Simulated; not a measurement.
# RbPO3: results and run times by method

The system is a crystal of composition RbPO3. A run at the r²SCAN level (20 atoms, 5×4×2 k mesh) needed 95 s, on 1 thread of an Arm Neoverse V2. Every run below took under five minutes.

Cell: 20 atoms, space group Pnma, edges of 4.518, 6.098 and 12.758 Å, angles of 90°, 17.57 Å³ per atom. Single points with forces, stress, populations and field gradients, run with an electronic-structure code. Settings: a 5×4×2 k mesh; no spin polarisation. Hardware for each run: 1 thread of an Arm Neoverse V2.

| Method | Basis | Gap (eV) | Pressure (GPa) | Largest force (eV/Å) | Wall time | Notes |
| --- | --- | --- | --- | --- | --- | --- |
| PBE | PAW, 420 eV | 5.05 | 4.4 | 0.945 | 44 s |  |
| r²SCAN | PAW, 500 eV | 5.65 | 0.8 | 0.177 | 95 s | also fields on a grid |

No cost ratio is given, since the runs differ in settings.

The r²SCAN run was launched with `dft run input.yaml --threads 1 --pin off --max-ram 2560MiB --backend cpu --events-out ev --progress --plain --runs-dir out`.

Times are wall-clock times, each measured once on a host shared with other jobs, which makes it rough. The program was a development build of December 2026, and later builds may differ in speed. Gaps are read on the k mesh, which can miss the band edges. The results hold for the settings shown, and need not be converged.
